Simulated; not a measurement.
# BSiNH6Te at 11 levels of theory: results, times and hardware

BSiNH6Te (SMILES B[Te][SiH2]N) has 10 atoms, and is taken here as neutral and with spin multiplicity 1. A run at the CCSD(T)/def2-TZVPP level (238 basis functions) finished in 2.7 min, on 4 threads of an Arm Neoverse V1. Every run below took under five minutes.

Neighbour distances include: Si–Te 2.54 Å, B–Te 2.10 Å, Si–N 1.71 Å, Si–H 1.48 Å. Single points, computed with an electronic-structure code. Settings: core potential. Each one ran with 4 threads of an Arm Neoverse V1.

| Method | Basis | Energy (hartree) | Correlation energy (hartree) | HOMO–LUMO gap (eV) | Dipole (D) | Wall time | Notes |
| --- | --- | --- | --- | --- | --- | --- | --- |
| LDA | def2-TZVPP (238 functions) | −638.48666 | – | 3.50 | – | 1.2 s |  |
| BLYP-D4 | def2-TZVPP (238 functions) | −640.73446 | – | 3.55 | – | 2.0 s |  |
| B97M-V | def2-TZVPP (238 functions) | −640.72878 | – | 3.95 | – | 9.0 s |  |
| r²SCAN-D4 | def2-TZVPP (238 functions) | −640.84411 | – | 4.03 | 1.49 | 4.8 s | also forces |
| HSE06-D4 | def2-TZVPP (238 functions) | −640.59185 | – | 4.57 | – | 3.1 s |  |
| LC-ωPBE | def2-TZVPP (238 functions) | −640.69890 | – | 9.82 | – | 2.6 s |  |
| PBE0-D4 | def2-TZVPP (238 functions) | −640.60570 | – | 5.33 | – | 2.8 s |  |
| PBE-QIDH | def2-TZVPP (238 functions) | −640.34047 | – | – | – | 6.0 s | 11 frozen orbitals |
| MP2 | def2-QZVPP (446 functions) | −639.77176 | −1.10391 | – | – | 19 s | 11 frozen orbitals |
| RPA@PBE | def2-TZVPP (238 functions) | −639.98533 | −1.38536 | – | – | 6.5 s | 11 frozen orbitals |
| CCSD(T) | def2-TZVPP (238 functions) | −639.60861 | −0.95561 | – | – | 2.7 min | 11 frozen orbitals |

On like hardware and at like settings, PBE-QIDH/def2-TZVPP took about 4.8 times as long as LDA/def2-TZVPP, RPA@PBE/def2-TZVPP about 5.2 times and CCSD(T)/def2-TZVPP about 130 times. No ratio to LDA/def2-TZVPP is drawn for r²SCAN-D4/def2-TZVPP or MP2/def2-QZVPP, since the runs differ in settings.

Times are wall-clock times, each measured once on a shared host, where other jobs can slow it. The program was a development build of December 2026, and later builds may differ in speed. Unless noted, its times include a search for a lower state from other starts. Results belong to these settings; their convergence is not shown here.
